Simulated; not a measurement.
# What r²SCAN and PBE0 cost for CH2B2BrLi

CH2B2BrLi has 7 atoms, and is taken here as neutral and with spin multiplicity 3, which need not be its ground state. A run at the PBE0/def2-TZVPD level (203 basis functions) finished in 94 s, on 1 thread of an Intel Xeon 6975P-C (Granite Rapids). Every run below took under five minutes.

Neighbour distances include: B–Br 2.00 Å, Li–Br 2.51 Å, B–C 1.43 to 1.49 Å, B–B 1.60 Å. Single point, computed with an electronic-structure code. Settings: def2-TZVPD (203 functions); unrestricted. PBE0 took 94 s on 1 thread of an Intel Xeon 6975P-C (Granite Rapids). Result: energy −2670.14558 hartree.

Another geometry was used too. Neighbour distances include: B–Br 2.00 Å, Li–Br 2.56 Å, B–C 1.43 to 1.49 Å, B–B 1.60 Å. Single point, run with an electronic-structure code. Settings: def2-SVP (93 functions); unrestricted; no search from other starts. r²SCAN-D4 took 9.0 s on 1 thread of an Intel Xeon 6975P-C (Granite Rapids). Result: energy −2670.09121 hartree.

The PBE0/def2-TZVPD run was launched with `dft run input.yaml --threads 1 --pin off --max-ram 2610MiB --events-out events.jsonl --progress --plain --runs-dir runs`.

Times are wall-clock times, each measured once on a shared host, where other jobs can slow it. The times of the program are those of a development build of December 2026. Unless noted, its times include a search for a lower state from other starts. The results hold for the settings shown, and need not be converged.
